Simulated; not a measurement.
# The cost of calculations on Mg4S4

Mg4S4 has 8 atoms, and is taken here with a charge of −1 and with spin multiplicity 2. A run at the RPA@PBE/def2-SVPD level (192 basis functions) needed 13 s, on 4 threads of an Arm Neoverse V2, building on an earlier run. Every run below took under a minute.

Neighbour distances: S–S 2.21 Å, Mg–S 2.35 to 2.57 Å, Mg–Mg 2.89 to 2.97 Å. Single points, computed with an electronic-structure code. Settings: unrestricted; no search from other starts; started from an earlier run. Each one ran with 4 threads of an Arm Neoverse V2.

| Method | Basis | Energy (hartree) | Correlation energy (hartree) | Wall time | Notes |
| --- | --- | --- | --- | --- | --- |
| PBE-D4 | def2-TZVPD (324 functions) | −2392.34843 | – | 16 s | also forces |
| r²SCAN-D4 | def2-TZVPD (324 functions) | −2393.30633 | – | 40 s |  |
| HF | def2-TZVPD (324 functions) | −2388.96899 | – | 19 s |  |
| BHLYP-D4 | def2-TZVPD (324 functions) | −2393.50567 | – | 36 s |  |
| PBE0-D4 | def2-TZVPD (324 functions) | −2392.54349 | – | 34 s |  |
| MP2 | def2-SVPD (192 functions) | −2388.84866 | −0.68381 | 7.5 s | 24 frozen orbitals |
| RPA@PBE | def2-SVPD (192 functions) | −2389.27136 | −1.19754 | 13 s | 24 frozen orbitals |

No ratio to PBE-D4/def2-TZVPD is drawn for the higher levels, since the runs differ in settings. ⟨S²⟩ of the unrestricted determinant reaches 1.48, against 0.75 for a pure spin state.

The RPA@PBE/def2-SVPD run was launched with `dft run in.yaml --threads 4 --pin off --events-out ev --progress --plain --max-ram 4787MiB`.

Each time is the wall time of a single run on a shared host, where other jobs can slow it. The program was a development build of December 2026, and later builds may differ in speed. The results hold for the settings shown, and need not be converged.
